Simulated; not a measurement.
# How long does CCSD(T) take for CH5BF3N?

CH5BF3N (SMILES [NH3+]C[B-](F)(F)F) has 11 atoms, and is taken here as neutral and with spin multiplicity 1. A run at the CCSD(T)/def2-SVP level (109 basis functions) needed 19 s, on 2 threads of an Arm Neoverse V1.

Neighbour distances include: B–F 1.36 to 1.42 Å, C–N 1.50 Å, B–C 1.65 Å, N–H 1.02 to 1.03 Å. Single points, run with an electronic-structure code. Each one ran with 2 threads of an Arm Neoverse V1.
- MP2 (def2-TZVPP, 256 functions; 6 frozen orbitals): 7.5 s; energy −419.83235 hartree, correlation energy −1.25671 hartree
- CCSD(T) (def2-SVP, 109 functions; 6 frozen orbitals): 19 s; energy −419.08819 hartree, correlation energy −1.02249 hartree

No cost ratio is given, since the runs differ in settings.

Another geometry was used too. Neighbour distances include: B–F 1.35 to 1.41 Å, C–N 1.49 Å, B–C 1.68 Å, N–H 1.02 to 1.03 Å. Single point, run with an electronic-structure code. Settings: def2-SVP (109 functions); no search from other starts. r²SCAN-D4 took 2.1 s on 2 threads of an Arm Neoverse V1. Result: energy −419.89067 hartree, HOMO–LUMO gap 6.62 eV.

The CCSD(T)/def2-SVP run was launched with `dft run input.yaml --threads 2 --pin off --max-ram 5220MiB --events-out events.jsonl --progress --plain --runs-dir runs`.

Each time is the wall time of a single run on a shared host, where other jobs can slow it. The times of the program are those of a development build of December 2026. Unless noted, its times include a search for a lower state from other starts. The results hold for the settings shown, and need not be converged.
